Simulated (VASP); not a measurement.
# VC: results and run times by method

The system is a crystal of composition VC. A run at the PBE0 level (2 atoms, 6×6×6 k mesh) took 2.0 h in VASP, with 1 MPI rank on an Intel Xeon Platinum 8375C (Ice Lake).

Cell: 2 atoms, space group Fm-3m, edges of 2.957 Å, angles of 60°, 9.14 Å³ per atom. Single points with populations, run with VASP 6.6.1. Settings: plane waves to 520 eV with PAW (C, V_sv); spin-polarised.

| Method | k mesh | Gap (eV) | Pressure (GPa) | Net moment (μB) | Wall time | Hardware |
| --- | --- | --- | --- | --- | --- | --- |
| PBE | 11×11×11 | none | −5.1 | 0.00 | 70 s | 1 MPI rank, AMD EPYC 7571 |
| PBE0 | 6×6×6 | none | −16.8 | 0.14 | 2.0 h | 1 MPI rank, Intel Xeon Platinum 8375C (Ice Lake) |

No cost ratio is given, since the runs differ in hardware and settings. The time of PBE0 includes a first step with PBE, which took 13 s.

The starting cell is the same as above. Relaxation of cell and atoms, run with VASP 6.6.1. Further output: populations. Settings: plane waves to 600 eV with PAW (C, V_sv); an 11×11×11 k mesh; spin-polarised. r²SCAN+rVV10 took 2.4 min with 1 MPI rank on an Intel Xeon 6975P-C (Granite Rapids). Result: relaxed volume 8.88 Å³/atom, no gap.

Each step of the PBE0 run was launched with `mpirun -np 1 vasp_std > vasp.out`.

Times are wall-clock times, each measured once on a shared host, where other jobs can slow it. Results belong to these settings; their convergence is not shown here.
